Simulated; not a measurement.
Timings for C10H11F9N2O6S3: PBE, RPA@PBE and more

C10H11F9N2O6S3 (SMILES CCn1cc[n+](C)c1.O=S(=O)([C-](S(=O)(=O)C(F)(F)F)S(=O)(=O)C(F)(F)F)C(F)(F)F) has 41 atoms, and is taken here as neutral and with spin multiplicity 1. A run at the RPA@PBE/def2-SVP level (487 basis functions) needed 13 s, on one NVIDIA H100 GPU and 2 threads of an AMD EPYC 7R13 (Zen 3), building on an earlier run. Every run below took under a minute.

Neighbour distances include: S–O 1.46 to 1.48 Å, C–S 1.70 to 1.90 Å, C–F 1.32 to 1.35 Å, C–N 1.34 to 1.47 Å. No bond of normal length joins C6H11N2 and C4F9O6S3, which come within 2.17 Å. Single points, run with an electronic-structure code. Settings: no search from other starts. Each one ran with one NVIDIA H100 GPU and 2 threads of an AMD EPYC 7R13 (Zen 3).

Method     Basis                     Energy (hartree)  Correlation energy (hartree)  HOMO–LUMO gap (eV)  Dipole (D)  Wall time  Notes
PBE-D4     def2-SVP (487 functions)  −3037.37843       –                             3.31                –           7.0 s      density fitting; started from an earlier run
r²SCAN-D4  def2-SVP (487 functions)  −3038.78121       –                             3.90                16.30       11 s       density fitting; started from an earlier run; also forces
HF         STO-3G (173 functions)    −2991.66165       –                             10.57               –           8.5 s
HSE06-D4   def2-SVP (487 functions)  −3037.34120       –                             5.05                –           13 s       density fitting; started from an earlier run
PBE0-D4    def2-SVP (487 functions)  −3037.44393       –                             5.83                16.36       12 s       density fitting; started from an earlier run; also forces
MP2        def2-SVP (487 functions)  −3033.36821       −4.88751                      –                   –           10 s       42 frozen orbitals; started from an earlier run
RPA@PBE    def2-SVP (487 functions)  −3035.41221       −7.25911                      –                   –           13 s       42 frozen orbitals; started from an earlier run

No ratio to PBE-D4/def2-SVP is drawn for the higher levels, because of different settings or a start from an earlier run. A busy host probably lengthened several of these runs.

The RPA@PBE/def2-SVP run was launched with:
    dft run in.yaml --threads 2 --pin off --events-out ev --progress --plain --max-ram 32768MiB --backend cuda --devices 0, --max-vram 18GiB

Each time is the wall time of a single run on a host shared with other jobs, which makes it rough. Other jobs may have used the GPU too. The times of the program are those of a development build of December 2026. The results hold for the settings shown, and need not be converged.
